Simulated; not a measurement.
# What r²SCAN and HSE06 cost for Zn46In2O48

The system is a supercell of composition Zn46In2O48. A run at the HSE06 level (96 atoms, 1×1×1 shifted k mesh) needed 38 s, on one NVIDIA GB200 GPU and 8 threads of an Arm Neoverse V2. Every run below took under a minute.

Cell: 96 atoms, edges of 9.690, 11.189 and 10.429 Å, angles of 90°, 11.78 Å³ per atom. Single points with forces, populations and analysis of states, run with an electronic-structure code. Settings: a 1×1×1 shifted k mesh; no spin polarisation; symmetry off. Each one ran with one NVIDIA GB200 GPU and 8 threads of an Arm Neoverse V2.

| Method | Basis | Gap (eV) | Largest force (eV/Å) | Wall time |
| --- | --- | --- | --- | --- |
| r²SCAN | PAW, 500 eV | 0.98 | 0.031 | 4.9 s |
| HSE06 | PAW, 420 eV | 1.19 | 0.181 | 38 s |

No ratio is drawn from the two times, since the runs differ in settings. At one k point in this cell, the results of HSE06 may be off.

The HSE06 run was launched with `dft run in.yaml --threads 8 --pin off --max-ram 118750MiB --runs-dir r --events-out ev --progress --plain --backend cuda --devices 0, --max-vram 170GiB`.

Each time is the wall time of a single run on a host shared with other jobs, which makes it rough. Other jobs may have used the GPU too. The program was a development build of December 2026, and later builds may differ in speed. Gaps lie between the cell's highest filled and lowest empty level on the k mesh. The results hold for the settings shown, and need not be converged.
